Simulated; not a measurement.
How long does CCSD(T) take for CH5ClOSi?

CH5ClOSi has 9 atoms, and is taken here as neutral and with spin multiplicity 1. A run at the CCSD(T)/def2-TZVPP level (216 basis functions) took 59 s, on 4 threads of an Arm Neoverse V2. Every run below took under a minute.

Neighbour distances include: Si–Cl 2.07 Å, Si–O 2.08 Å, Si–C 1.70 Å, Si–H 1.47 Å. The geometry need not be a minimum. Single points, computed with an electronic-structure code. Hardware for each run: 4 threads of an Arm Neoverse V2.

Method     Basis                       Energy (hartree)  Correlation energy (hartree)  HOMO–LUMO gap (eV)  Wall time  Notes
LDA        def2-TZVPP (216 functions)  −862.53354        –                             –                   0.95 s
PBE-D4     def2-TZVPP (216 functions)  −865.63933        –                             –                   1.6 s
B97M-V     def2-TZVPP (216 functions)  −865.89141        –                             –                   6.5 s
r²SCAN-D4  def2-TZVPP (216 functions)  −865.98996        –                             –                   3.3 s
HF         STO-3G (33 functions)       −854.25725        –                             –                   0.10 s
B3LYP-D4   def2-TZVPP (216 functions)  −866.15779        –                             –                   2.0 s
PBE0-D4    def2-TZVPP (216 functions)  −865.70788        –                             5.61                2.1 s
ωB97M-V    def2-TZVPP (216 functions)  −866.01532        –                             –                   6.5 s
PBE-QIDH   def2-TZVPP (216 functions)  −865.51826        –                             –                   3.9 s      12 frozen orbitals
MP2        def2-QZVPP (404 functions)  −864.97214        −0.80553                      –                   14 s       12 frozen orbitals
RPA@PBE    def2-TZVPP (216 functions)  −865.30984        −1.22120                      –                   3.9 s      12 frozen orbitals
CCSD(T)    def2-TZVPP (216 functions)  −864.95469        −0.81561                      –                   59 s       12 frozen orbitals

At the same numerical settings on the same kind of machine, PBE-QIDH/def2-TZVPP took about 2.5 times as long as PBE-D4/def2-TZVPP, RPA@PBE/def2-TZVPP about 2.5 times and CCSD(T)/def2-TZVPP about 38 times. No ratio to PBE-D4/def2-TZVPP is drawn for MP2/def2-QZVPP, since the runs differ in settings.

The CCSD(T)/def2-TZVPP run was launched with:
    dft run in.yaml --threads 4 --pin off --events-out ev --progress --plain --max-ram 9574MiB

Times are wall-clock times, each measured once on a shared host, where other jobs can slow it. The times of the program are those of a development build of December 2026. Unless noted, its times include a search for a lower state from other starts. The results hold for the settings shown, and need not be converged.
